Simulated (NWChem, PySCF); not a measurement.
Timings for C2H2NOS: HF and more

C2H2NOS (SMILES c1no[cH+]s1) has 7 atoms, and is taken here with a charge of +1 and with spin multiplicity 1.

Neighbour distances include: C–S 1.68 to 1.75 Å, N–O 1.32 Å, C–O 1.29 Å, C–N 1.27 Å. Single points with forces, computed with NWChem 7.3.0. Hardware for each run: 1 thread of an Intel Xeon 6975P-C (Granite Rapids).

Method  Basis                  Energy (hartree)  HOMO–LUMO gap (eV)  Wall time  Notes
HF      3-21G (53 functions)   −600.20236        13.44               3.0 s
B3LYP   6-31G* (83 functions)  −605.20745        6.28                31 s       Cartesian functions

No ratio is drawn from the two times, since the runs differ in settings.

Another geometry was used too. Neighbour distances include: C–S 1.68 to 1.75 Å, N–O 1.39 Å, C–O 1.30 Å, C–N 1.29 Å. Single point, computed with PySCF 2.14.0. Settings: pc-1 (84 functions), CCSD(T) on 1 thread of an Arm Neoverse V1. Result: energy −604.09790 hartree, correlation energy −0.80528 hartree.

The CCSD(T)/pc-1 run was launched with:
    OMP_NUM_THREADS=1 python run.py

Times are wall-clock times, each measured once on a shared host, where other jobs can slow it. The results hold for the settings shown, and need not be converged.
